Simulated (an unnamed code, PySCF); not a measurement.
Timings for CHF3Mo: PBE, CCSD(T) and more

CHF3Mo has 6 atoms, and is taken here as neutral and with spin multiplicity 1. A run at the CCSD(T)/def2-TZVPP level (194 basis functions) took 2.2 min in the unnamed code, on 4 threads of an Arm Neoverse V2, building on an earlier run.

Neighbour distances: Mo–F 1.86 Å, Mo–C 1.72 Å, C–H 1.10 Å. Single points, run with the unnamed code. Settings: no search from other starts; core potential; started from an earlier run. Each one ran with 4 threads of an Arm Neoverse V2.

Method        Basis                       Energy (hartree)  Correlation energy (hartree)  HOMO–LUMO gap (eV)  Wall time  Notes
PBE-D4        def2-TZVP (170 functions)   −406.41782        –                             3.38                1.2 s
revPBE-D4     def2-TZVP (170 functions)   −406.67196        –                             3.42                1.3 s
r²SCAN-D4     def2-TZVP (170 functions)   −406.59966        –                             3.73                2.8 s
BHLYP-D4      def2-TZVP (170 functions)   −406.41528        –                             7.93                2.0 s
CAM-B3LYP-D4  def2-TZVP (170 functions)   −406.55351        –                             8.18                2.0 s
ωB97M-V       def2-TZVP (170 functions)   −406.50019        –                             10.21               6.0 s
B2PLYP        def2-TZVP (170 functions)   −406.40352        –                             –                   3.2 s      4 frozen orbitals
MP2           def2-TZVP (170 functions)   −405.89604        −1.42297                      –                   1.8 s      4 frozen orbitals
RPA@PBE       def2-TZVP (170 functions)   −406.39662        −2.02232                      –                   3.1 s      4 frozen orbitals
CCSD(T)       def2-TZVPP (194 functions)  −405.99676        −1.51272                      –                   2.2 min    4 frozen orbitals

No ratio to PBE-D4/def2-TZVP is drawn for the higher levels, because of different settings or a start from an earlier run.

Another geometry was used too. Neighbour distances: Mo–F 1.82 Å, Mo–C 1.81 Å, C–H 1.07 Å. Single points with forces, run with PySCF 2.14.0. Hardware for each run: 1 thread of an Intel Xeon at 2.5 GHz (Skylake/Cascade Lake).

Method  Basis                      Energy (hartree)  HOMO–LUMO gap (eV)  Dipole (D)  Notes
PBE     def2-SVPD (131 functions)  −405.99749        3.02                0.44        core potential
r²SCAN  STO-3G (48 functions)      −4271.36721       3.57                1.59
TPSSh   def2-SVPD (131 functions)  −406.25601        4.02                0.63        core potential

The CCSD(T)/def2-TZVPP run was launched with:
    dft run in.yaml --threads 4 --pin off --events-out ev --progress --plain --max-ram 3916MiB

Times are wall-clock times, each measured once on a shared host, where other jobs can slow it. The unnamed code was a development build of December 2026, and later builds may differ in speed. Results belong to these settings; their convergence is not shown here.
